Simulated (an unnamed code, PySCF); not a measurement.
# C3H7BO: results and run times by method

C3H7BO (SMILES CB1OC1C) has 12 atoms, and is taken here as neutral and with spin multiplicity 1. A run at the CCSD(T)/cc-pVDZ level (105 basis functions) needed 50 s in the unnamed code, on 1 thread of an Arm Neoverse V2.

Neighbour distances include: C–O 1.51 Å, B–O 1.33 Å, C–C 1.50 Å, B–C 1.52 to 1.54 Å. Single points, run with the unnamed code. Settings: cc-pVDZ (105 functions). Each one ran with 1 thread of an Arm Neoverse V2.

| Method | Energy (hartree) | Correlation energy (hartree) | HOMO–LUMO gap (eV) | Wall time | Notes |
| --- | --- | --- | --- | --- | --- |
| PBE | −218.33340 | – | 5.50 | 8.4 s |  |
| revPBE | −218.55741 | – | 5.56 | 8.4 s |  |
| r²SCAN | −218.49584 | – | 6.13 | 16 s |  |
| HF | −217.24481 | – | 14.89 | 3.9 s |  |
| B3LYP | −218.62721 | – | 7.46 | 9.6 s |  |
| BHLYP | −218.49428 | – | 10.29 | 11 s |  |
| PBE0 | −218.36366 | – | 7.91 | 9.6 s |  |
| MP2 | −217.93300 | −0.68819 | – | 4.8 s | 5 frozen orbitals |
| CCSD(T) | −218.00508 | −0.76028 | – | 50 s | 5 frozen orbitals |

With matching settings and hardware, r²SCAN took about 1.9 times as long as PBE, PBE0 about 1.1 times and MP2 about 0.57 times. A ratio under one can come from fewer iterations or a quieter host. No ratio to PBE is drawn for CCSD(T), since the runs differ in settings. MP2 gives 91 % of the correlation energy of CCSD(T).

The geometry is the same as above. Single point, computed with PySCF 2.14.0. Settings: aug-pc-1 (178 functions), B2PLYP (5 frozen orbitals). Result: energy −218.35211 hartree.

The CCSD(T)/cc-pVDZ run was launched with `dft run in.yaml --threads 1 --pin off --max-ram 2610MiB --events-out events.jsonl --progress --plain --runs-dir runs`.

Each time is the wall time of a single run on a host shared with other jobs, which makes it rough. The times of the unnamed code are those of a development build of December 2026. Unless noted, its times include a search for a lower state from other starts. The results hold for the settings shown, and need not be converged.
